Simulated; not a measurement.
How long does CCSD(T) take for C4H5F3O2?

C4H5F3O2 has 14 atoms, and is taken here with a charge of +1 and with spin multiplicity 2. A run at the CCSD(T)/def2-TZVPP level (349 basis functions) took 3.4 min, on one NVIDIA H100 GPU and 2 threads of an AMD EPYC 7R13 (Zen 3).

Neighbour distances: C–F 1.32 to 1.33 Å, C–O 1.19 to 1.44 Å, C–C 1.51 to 1.55 Å, C–H 1.09 Å. Single points, run with an electronic-structure code. Settings: unrestricted. Hardware for each run: one NVIDIA H100 GPU and 2 threads of an AMD EPYC 7R13 (Zen 3).

Method     Basis                       Energy (hartree)  Correlation energy (hartree)  Wall time  Notes
PBE-D4     def2-TZVPP (349 functions)  −604.67239        –                             9.5 s
r²SCAN-D4  def2-TZVPP (349 functions)  −605.01066        –                             7.5 s
B3LYP-D4   def2-TZVPP (349 functions)  −605.29071        –                             10 s
PBE0-D4    def2-TZVPP (349 functions)  −604.65967        –                             12 s
ωB97M-V    def2-TZVPP (349 functions)  −605.09927        –                             12 s
B2PLYP     def2-TZVPP (349 functions)  −604.87875        –                             4.4 s      9 frozen orbitals
MP2        def2-QZVPP (663 functions)  −604.29204        −1.93929                      29 s       9 frozen orbitals
CCSD(T)    def2-TZVPP (349 functions)  −604.22987        −1.90390                      3.4 min    9 frozen orbitals

No ratio to PBE-D4/def2-TZVPP is drawn for the higher levels, because of different settings or searches for a lower state.

The CCSD(T)/def2-TZVPP run was launched with:
    dft run in.yaml --threads 2 --pin off --events-out ev --progress --plain --max-ram 20480MiB --backend cuda --devices 0, --max-vram 18GiB

Each time is the wall time of a single run on a host shared with other jobs, which makes it rough. Other jobs may have used the GPU too. The program was a development build of December 2026, and later builds may differ in speed. Unless noted, its times include a search for a lower state from other starts. Results belong to these settings; their convergence is not shown here.
